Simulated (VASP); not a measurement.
# HfH3Cl: results and run times by method

The system is a crystal of composition HfH3Cl. A run at the r²SCAN level (5 atoms, 8×8×6 k mesh) finished in 2.0 min in VASP, with 1 MPI rank on an AMD EPYC (Zen 5). Every run below took under five minutes.

Cell: 5 atoms, space group P4mm, edges of 3.503, 3.503 and 4.224 Å, angles of 90°, 10.37 Å³ per atom. Single points with forces and stress, run with VASP 6.6.1. Settings: an 8×8×6 k mesh; no spin polarisation.

| Method | Basis | Gap (eV) | Pressure (GPa) | Largest force (eV/Å) | Wall time | Hardware |
| --- | --- | --- | --- | --- | --- | --- |
| PBE | PAW (Cl, H, Hf_pv), 500 eV | 1.19 | −0.8 | 0.048 | 26 s | 1 MPI rank, Intel Xeon |
| r²SCAN | PAW (Cl, H, Hf_pv), 550 eV | 1.58 | −2.6 | 0.242 | 2.0 min | 1 MPI rank, AMD EPYC (Zen 5) |

No ratio is drawn from the two times, since the runs differ in hardware and settings. The time of r²SCAN includes a first step with PBE, which took 28 s.

Each step of the r²SCAN run was launched with `mpirun -np 1 vasp_std > vasp.out`.

Times are wall-clock times, each measured once on a host shared with other jobs, which makes it rough. Gaps are read on the k mesh, which can miss the band edges. The results hold for the settings shown, and need not be converged.
